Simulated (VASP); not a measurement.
# Ba4ZrO6: results and run times by method

The system is a periodic cell of composition Ba4ZrO6. A run at the r²SCAN level (22 atoms, 3×3×3 k mesh) took 17 min in VASP, with 1 MPI rank on an Intel Xeon Platinum 8488C (Sapphire Rapids).

Cell: 22 atoms, space group R-3c, edges of 7.489 Å, angles of 89.6°, 19.09 Å³ per atom. Single points with forces, stress and field gradients, run with VASP 6.6.1. Settings: plane waves to 520 eV with PAW (Ba_sv, O, Zr_sv); a 3×3×3 k mesh.

| Method | Gap (eV) | Pressure (GPa) | Largest force (eV/Å) | Wall time | Hardware | Notes |
| --- | --- | --- | --- | --- | --- | --- |
| PBE+SOC | – | −0.6 | 0.185 | 4.9 min | 1 × NVIDIA H100 + 1 MPI rank, AMD EPYC 7R13 (Zen 3) | noncollinear spin; also populations |
| r²SCAN | 3.52 | −2.2 | 0.330 | 17 min | 1 MPI rank, Intel Xeon Platinum 8488C (Sapphire Rapids) | no spin polarisation |

No ratio is drawn from the two times, since the runs differ in hardware and settings. The time of r²SCAN includes a first step with PBE, which took 5.0 min.

Each step of the r²SCAN run was launched with `mpirun -np 1 vasp_std > vasp.out`.

Each time is the wall time of a single run on a host shared with other jobs, which makes it rough. Other jobs may have used the GPU too. Gaps are read on the k mesh, which can miss the band edges. The results hold for the settings shown, and need not be converged.
